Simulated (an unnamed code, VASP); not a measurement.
How long does r²SCAN take for Li2WO4?

The system is a crystal of composition Li2WO4. A relaxation of cell and atoms at the r²SCAN+rVV10 level (7 atoms, 8×8×8 k mesh) needed 67 s in the unnamed code, on 4 threads of an Arm Neoverse V1.

Starting cell: 7 atoms, space group I-42m, edges of 5.377 Å, angles of 127.7°, 127.7° and 77.1°, 13.50 Å³ per atom. Relaxation of cell and atoms, computed with the unnamed code. Settings: plane waves to 500 eV with PAW; an 8×8×8 k mesh; no spin polarisation. r²SCAN+rVV10 took 67 s on 4 threads of an Arm Neoverse V1. Result: relaxed volume 12.96 Å³/atom, gap 5.67 eV.

The cell is the same as at the start above. Single point with forces, stress and fields on a grid, computed with VASP 6.6.1. Settings: plane waves to 750 eV with PAW (Li_sv, O, W_sv); an 8×8×8 k mesh; no spin polarisation; PBEsol. Result: gap 5.19 eV, pressure 1.6 GPa, largest force 0.422 eV/Å.

The r²SCAN+rVV10 run was launched with:
    dft run input.yaml --threads 4 --pin off --max-ram 4608MiB --backend cpu --events-out ev --progress --plain --runs-dir out

Each time is the wall time of a single run on a host shared with other jobs, which makes it rough. The unnamed code was a development build of December 2026, and later builds may differ in speed. Gaps are read on the k mesh, which can miss the band edges. The results hold for the settings shown, and need not be converged.
